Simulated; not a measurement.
# Timings for C2H5F2GaO: HF and r²SCAN

C2H5F2GaO (SMILES CC(F)[O][GaH][F]) has 11 atoms, and is taken here as neutral and with spin multiplicity 1. A run at the r²SCAN-D4/def2-SVP level (127 basis functions) finished in 1.4 s, on 2 threads of an Intel Xeon 6975P-C (Granite Rapids).

Neighbour distances include: Ga–F 1.74 Å, Ga–O 1.82 Å, C–F 1.50 Å, C–O 1.34 Å. Single points, computed with an electronic-structure code. Hardware for each run: 2 threads of an Intel Xeon 6975P-C (Granite Rapids).

| Method | Basis | Energy (hartree) | HOMO–LUMO gap (eV) | Wall time | Notes |
| --- | --- | --- | --- | --- | --- |
| r²SCAN-D4 | def2-SVP (127 functions) | −2278.36637 | 6.15 | 1.4 s | no search from other starts |
| HF | STO-3G (48 functions) | −2248.55930 | – | 0.24 s |  |

No ratio is drawn from the two times, since the runs differ in settings.

The r²SCAN-D4/def2-SVP run was launched with `dft run input.yaml --threads 2 --pin off --max-ram 6090MiB --events-out events.jsonl --progress --plain --runs-dir runs`.

Each time is the wall time of a single run on a shared host, where other jobs can slow it. The times of the program are those of a development build of December 2026. Unless noted, its times include a search for a lower state from other starts. Results belong to these settings; their convergence is not shown here.
